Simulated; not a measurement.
AlAsH at 9 levels of theory: results, times and hardware

AlAsH has 3 atoms, and is taken here with a charge of +1 and with spin multiplicity 1. A run at the CCSD(T)/cc-pVDZ level (50 basis functions) needed 8.0 s, on 1 thread of an AMD EPYC 7R13 (Zen 3). Every run below took under a minute.

Neighbour distances: Al–As 2.28 Å, As–H 1.56 Å. Single points, run with an electronic-structure code. Each run used 1 thread of an AMD EPYC 7R13 (Zen 3).

Method   Basis                   Energy (hartree)  Correlation energy (hartree)  Wall time  Notes
PBE      cc-pVTZ (91 functions)  −2478.15040       –                             11 s       unrestricted
r²SCAN   cc-pVTZ (91 functions)  −2478.58544       –                             21 s       unrestricted
HF       cc-pVTZ (91 functions)  −2476.46803       –                             8.5 s      unrestricted
B3LYP    cc-pVTZ (91 functions)  −2478.68621       –                             15 s       unrestricted
PBE0     cc-pVTZ (91 functions)  −2478.23747       –                             13 s       unrestricted
ωB97M-V  cc-pVTZ (91 functions)  −2478.48252       –                             48 s       unrestricted
B2PLYP   cc-pVTZ (91 functions)  −2478.09354       –                             16 s       19 frozen orbitals; unrestricted
RPA@PBE  cc-pVTZ (91 functions)  −2476.74408       −0.30504                      17 s       19 frozen orbitals; unrestricted
CCSD(T)  cc-pVDZ (50 functions)  −2476.51804       −0.18612                      8.0 s      19 frozen orbitals

No ratio to PBE/cc-pVTZ is drawn for the higher levels, because of different settings or searches for a lower state. ⟨S²⟩ of the unrestricted determinant reaches 1.05, against 0.00 for a pure spin state.

The CCSD(T)/cc-pVDZ run was launched with:
    dft run in.yaml --threads 1 --pin off --events-out ev --progress --plain --max-ram 4096MiB --backend cpu

Each time is the wall time of a single run on a host shared with other jobs, which makes it rough. The times of the program are those of a development build of December 2026. Unless noted, its times include a search for a lower state from other starts. Results belong to these settings; their convergence is not shown here.
